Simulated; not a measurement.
# How long does CCSD(T) take for SnNH5O?

SnNH5O has 8 atoms, and is taken here as neutral and with spin multiplicity 1. A run at the CCSD(T)/def2-TZVPP level (182 basis functions) needed 56 s, on 4 threads of an Intel Xeon at 2.5 GHz.

Neighbour distances include: Sn–O 1.97 Å, Sn–N 2.02 Å, Sn–H 1.71 Å, O–H 0.96 Å. The geometry need not be a minimum. Single points, computed with an electronic-structure code. Settings: core potential. Each one ran with 4 threads of an Intel Xeon at 2.5 GHz.

| Method | Basis | Energy (hartree) | Correlation energy (hartree) | HOMO–LUMO gap (eV) | Wall time | Notes |
| --- | --- | --- | --- | --- | --- | --- |
| BLYP-D4 | def2-TZVPP (182 functions) | −347.27154 | – | – | 2.0 s |  |
| PBE-D4 | def2-TZVPP (182 functions) | −347.20005 | – | – | 2.1 s |  |
| B97M-V | def2-TZVPP (182 functions) | −347.32317 | – | – | 6.0 s |  |
| r²SCAN-D4 | def2-TZVPP (182 functions) | −347.36452 | – | – | 3.5 s |  |
| B3LYP-D4 | def2-TZVPP (182 functions) | −347.43799 | – | – | 2.8 s |  |
| PBE0-D4 | def2-TZVPP (182 functions) | −347.21297 | – | 7.47 | 2.8 s |  |
| ωB97M-V | def2-TZVPP (182 functions) | −347.24998 | – | – | 7.5 s |  |
| B2PLYP | def2-TZVPP (182 functions) | −347.04871 | – | – | 6.5 s | 6 frozen orbitals |
| MP2 | def2-QZVPP (346 functions) | −346.69825 | −1.04760 | – | 18 s | 6 frozen orbitals |
| RPA@PBE | def2-TZVPP (182 functions) | −346.80815 | −1.21437 | – | 7.0 s | 6 frozen orbitals |
| CCSD(T) | def2-TZVPP (182 functions) | −346.47853 | −0.83720 | – | 56 s | 6 frozen orbitals |

With matching settings and hardware, B2PLYP/def2-TZVPP took about 3.1 times as long as PBE-D4/def2-TZVPP, RPA@PBE/def2-TZVPP about 3.3 times and CCSD(T)/def2-TZVPP about 26 times. No ratio to PBE-D4/def2-TZVPP is drawn for MP2/def2-QZVPP, since the runs differ in settings.

The CCSD(T)/def2-TZVPP run was launched with `dft run in.yaml --threads 4 --pin off --events-out ev --progress --plain --max-ram 9574MiB`.

Each time is the wall time of a single run on a shared host, where other jobs can slow it. The program was a development build of December 2026, and later builds may differ in speed. Unless noted, its times include a search for a lower state from other starts. Results belong to these settings; their convergence is not shown here.
